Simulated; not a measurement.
# BN2H3OClF at 11 levels of theory: results, times and hardware

BN2H3OClF (SMILES NBCl.O=NF) has 9 atoms, and is taken here as neutral and with spin multiplicity 1. A run at the CCSD(T)/def2-SVP level (103 basis functions) took 37 s, on 1 thread of an Intel Xeon at 2.5 GHz (Skylake/Cascade Lake).

Neighbour distances include: B–Cl 1.75 Å, N–F 1.60 Å, N–O 1.14 Å, B–N 1.37 Å. No bond of normal length joins NOF and BNH3Cl, which come within 2.06 Å. Single points, run with an electronic-structure code. Settings: def2-SVP (103 functions). Each run used 1 thread of an Intel Xeon at 2.5 GHz (Skylake/Cascade Lake).

| Method | Energy (hartree) | Correlation energy (hartree) | Wall time | Notes |
| --- | --- | --- | --- | --- |
| PBEsol-D3(BJ) | −768.74536 | – | 4.8 s |  |
| RPBE-D4 | −770.99164 | – | 4.5 s |  |
| B97M-V | −770.81265 | – | 14 s |  |
| HF | −768.65980 | – | 2.8 s |  |
| B3LYP | −771.02280 | – | 6.6 s |  |
| r²SCANh-D3(BJ) | −770.80596 | – | 7.5 s |  |
| ωB97X | −770.92599 | – | 16 s |  |
| B2PLYP | −770.58637 | – | 9.9 s | 10 frozen orbitals |
| MP2 | −769.61922 | −0.95942 | 3.3 s | 10 frozen orbitals |
| RPA@PBE | −770.05538 | −1.46611 | 6.9 s | 10 frozen orbitals |
| CCSD(T) | −769.67852 | −1.01873 | 37 s | 10 frozen orbitals |

On like hardware and at like settings, B3LYP took about 1.4 times as long as PBEsol-D3(BJ), and B2PLYP about 2.1 times. No ratio to PBEsol-D3(BJ) is drawn for some of the others, because of different settings, searches for a lower state or possibly different loads on the hosts. MP2 gives 94 % of the correlation energy of CCSD(T).

The CCSD(T) run was launched with `dft run input.yaml --threads 1 --pin off --max-ram 2610MiB --events-out events.jsonl --progress --plain --runs-dir runs`.

Each time is the wall time of a single run on a shared host, where other jobs can slow it. The times of the program are those of a development build of December 2026. Unless noted, its times include a search for a lower state from other starts. The results hold for the settings shown, and need not be converged.
